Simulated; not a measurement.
The cost of calculations on CHNaSiTe

CHNaSiTe has 5 atoms, and is taken here as neutral and with spin multiplicity 1. A run at the CCSD(T)/def2-TZVP level (156 basis functions) needed 2.0 min, on 1 thread of an Arm Neoverse V1. Every run below took under five minutes.

Neighbour distances include: Si–Te 2.38 Å, Na–Te 3.23 Å, Na–Si 2.78 Å, Si–C 1.66 Å. Single points, computed with an electronic-structure code. Settings: core potential. Hardware for each run: 1 thread of an Arm Neoverse V1.

Method   Basis                       Energy (hartree)  Correlation energy (hartree)  HOMO–LUMO gap (eV)  Dipole (D)  Wall time  Notes
PBE0     def2-TZVPD (183 functions)  −758.25089        –                             3.01                6.06        13 s       also forces
CCSD(T)  def2-TZVP (156 functions)   −757.14629        −0.93250                      –                   –           2.0 min    11 frozen orbitals

No ratio is drawn from the two times, since the runs differ in settings.

Another geometry was used too. Neighbour distances include: Si–Te 2.41 Å, Na–Te 3.33 Å, Na–Si 2.71 Å, Si–C 1.72 Å. Single point, run with an electronic-structure code. Settings: def2-SVP (78 functions); no search from other starts; core potential. r²SCAN-D4 took 3.6 s on 1 thread of an Arm Neoverse V1. Result: energy −758.32346 hartree.

The CCSD(T)/def2-TZVP run was launched with:
    dft run input.yaml --threads 1 --pin off --max-ram 2610MiB --events-out events.jsonl --progress --plain --runs-dir runs

Each time is the wall time of a single run on a host shared with other jobs, which makes it rough. The program was a development build of December 2026, and later builds may differ in speed. Unless noted, its times include a search for a lower state from other starts. Results belong to these settings; their convergence is not shown here.
